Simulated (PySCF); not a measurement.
# What CAM-B3LYP and PBE0 cost for C7H5O2S

C7H5O2S has 15 atoms, and is taken here with a charge of −1 and with spin multiplicity 1. An NMR calculation at the PBE0/pcSseg-1 level (202 basis functions) finished in 61 s in PySCF, on 1 thread of an Arm Neoverse N1. Every run below took under five minutes.

Neighbour distances include: C–S 1.73 Å, C–O 1.22 to 1.32 Å, C–C 1.38 to 1.50 Å, O–H 1.02 Å. TDDFT calculation with polarisability, computed with PySCF 2.14.0 (with in-house routines). Settings: def2-SVPD (253 functions); density fitting; continuum solvent, acetone. CAM-B3LYP (6 singlets) took 2.0 min on 1 thread of an Arm Neoverse N1. Result: lowest singlet excitation 3.86 eV, HOMO–LUMO gap 6.62 eV.

The geometry is the same as above. NMR calculation, computed with PySCF 2.14.0 (with in-house routines). Settings: pcSseg-1 (202 functions); density fitting; continuum solvent, chloroform. PBE0 took 61 s on 1 thread of an Arm Neoverse N1. Result: mean C shielding 39.8 ppm, mean H shielding 22.14 ppm, HOMO–LUMO gap 4.46 eV.

Times are wall-clock times, each measured once on a host shared with other jobs, which makes it rough. The results hold for the settings shown, and need not be converged.
